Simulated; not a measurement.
The cost of calculations on GaH4O3F

GaH4O3F has 9 atoms, and is taken here as neutral and with spin multiplicity 1. A geometry optimisation at the B3LYP-D4/def2-SVP level (108 basis functions) took 49 s, on 2 threads of an Intel Xeon 6975P-C (Granite Rapids).

Neighbour distances at the start: Ga–F 1.78 Å, Ga–O 1.77 Å, O–H 0.97 Å. No bond of normal length joins GaH2O2F and H2O, which come within 2.18 Å. Geometry optimisation, run with an electronic-structure code. Settings: def2-SVP (108 functions). B3LYP-D4 took 49 s on 2 threads of an Intel Xeon 6975P-C (Granite Rapids). Result: energy −2252.45368 hartree, dipole 2.15 D.

Neighbour distances at the start: Ga–F 1.74 Å, Ga–O 1.79 Å, O–H 0.97 to 0.99 Å. No bond of normal length joins GaH2O2F and H2O, which come within 2.12 Å. Geometry optimisation, run with an electronic-structure code. Settings: def2-SVP (108 functions). PBE-D4 took 94 s on 2 threads of an Intel Xeon Platinum 8175M (Skylake). Result: energy −2251.77494 hartree, dipole 3.01 D.

The B3LYP-D4 run was launched with:
    dft run input.yaml --threads 2 --pin off --max-ram 3072MiB --backend cpu --events-out ev --progress --plain --runs-dir out

Times are wall-clock times, each measured once on a shared host, where other jobs can slow it. The program was a development build of December 2026, and later builds may differ in speed. Unless noted, its times include a search for a lower state from other starts. Results belong to these settings; their convergence is not shown here.
